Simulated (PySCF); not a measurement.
The cost of calculations on C5H7NO

C5H7NO (SMILES NCC1=CCC1=O) has 14 atoms, and is taken here as neutral and with spin multiplicity 1. An NMR calculation at the PBE0/pcSseg-1 level (154 basis functions) finished in 13 s in PySCF, on 1 thread of an Arm Neoverse V2. Every run below took under a minute.

Neighbour distances include: C–O 1.20 Å, C–N 1.46 Å, C–C 1.35 to 1.54 Å, N–H 1.01 Å. NMR calculation, computed with PySCF 2.14.0 (with in-house routines). Settings: pcSseg-1 (154 functions); density fitting. PBE0 took 13 s on 1 thread of an Arm Neoverse V2. Result: mean C shielding 63.9 ppm, mean H shielding 28.38 ppm, HOMO–LUMO gap 5.64 eV.

Another geometry was used too. Neighbour distances include: C–O 1.20 Å, C–N 1.45 Å, C–C 1.35 to 1.54 Å, N–H 1.01 Å. TDDFT calculation with polarisability, computed with PySCF 2.14.0 (with in-house routines). Settings: IGLO-II (196 functions); density fitting. OPBE (1 singlet and 5 triplets; Tamm–Dancoff) took 27 s on 1 thread of an Arm Neoverse V2. Result: lowest singlet excitation 3.39 eV, HOMO–LUMO gap 3.28 eV.

Each time is the wall time of a single run on a host shared with other jobs, which makes it rough. Results belong to these settings; their convergence is not shown here.
